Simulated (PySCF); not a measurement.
[The picture that belongs here is missing.]

C2H4O, SMILES `CC=O`. Fukui function f⁻ = ρ(N) − ρ(N−1) at fixed geometry, surfaces at ±0.08 e/Å³ (blue positive, red negative).

Level of theory: B3LYP/def2-SVPD (PySCF), at a geometry from GFN2-xTB.

Input

```python
import numpy as np
from pyscf import gto, scf, dft
from pyscf.scf import atom_ks, atom_hf
from scipy.linalg import block_diag

def solve(mol, dm0=None, hcore=None):
    mf = (dft.UKS if mol.spin else dft.RKS)(mol, xc='b3lyp')
    mf.grids.level = 3
    mf = mf.density_fit(auxbasis='def2-universal-jkfit')
    mf.conv_tol, mf.max_cycle = 1e-9, 80
    if hcore is not None:
        mf.get_hcore = lambda *args: hcore
    mf.kernel(dm0)
    if not mf.converged:
        mf = mf.newton().run(mf.mo_coeff, mf.mo_occ, max_cycle=30)
    assert mf.converged, 'SCF not converged'
    return mf

mol = gto.M(atom='''
C      1.16414    -0.14693     0.00026
C     -0.23185     0.38852     0.00006
O     -1.23191    -0.26996    -0.00006
H      1.68995     0.22461     0.87715
H      1.16111    -1.23349     0.00125
H      1.68881     0.22230    -0.87995
H     -0.27831     1.49666     0.00007
''', basis='def2-svpd', charge=0, spin=0, verbose=4)
mf = solve(mol)
out = dict(e0=mf.e_tot, dm0=mf.make_rdm1(), c=mf.mo_coeff, occ=mf.mo_occ, eps=mf.mo_energy)
for name, dq, spin in [('cation', 1, 1), ('anion', -1, 1)]:
    ion = mol.copy().set(charge=mol.charge + dq, spin=spin).build()
    mi = solve(ion)
    if spin:
        c, _, stable, _ = mi.stability(return_status=True)
        if not stable:
            mi = solve(ion, mi.make_rdm1(c, mi.mo_occ))
    print(name, 'vertical energy change / eV', (mi.e_tot - mf.e_tot) * 27.211386)
    out.update({'e_' + name: mi.e_tot, 'dm_' + name: mi.make_rdm1(), 's2_' + name: mi.spin_square()[0], 'eps_' + name: mi.mo_energy, 'occ_' + name: mi.mo_occ})
# spherically averaged free atoms, for the promolecule
atm = atom_ks.get_atm_nrks(mol, xc='b3lyp')
pro = block_diag(*[(atm[a[0]][2] * atm[a[0]][3]) @ atm[a[0]][2].T for a in mol._atom])
np.savez('result.npz', pro=pro, **out)
```

Launched as:

```sh
OMP_NUM_THREADS=1 python input.py
```

3.9 min on 1 thread of Intel(R) Xeon(R) Processor @ 2.30GHz, with other jobs on the host, peak memory 0.5 GiB

Question: Which sites does the map favour for electrophilic attack?

Answer: f⁻ (Hirshfeld-condensed) is largest on O3 (0.40), C2 (0.16) and H7 (0.15); the vertical ionisation energy is 10.26 eV. Orbital relaxation makes it negative in places (0.21 e in all).

```csv
atom,f⁻,charge
C1,+0.09,−0.10
C2,+0.16,+0.15
O3,+0.40,−0.25
H4,+0.07,+0.06
H5,+0.06,+0.05
H6,+0.07,+0.06
H7,+0.15,+0.04
```
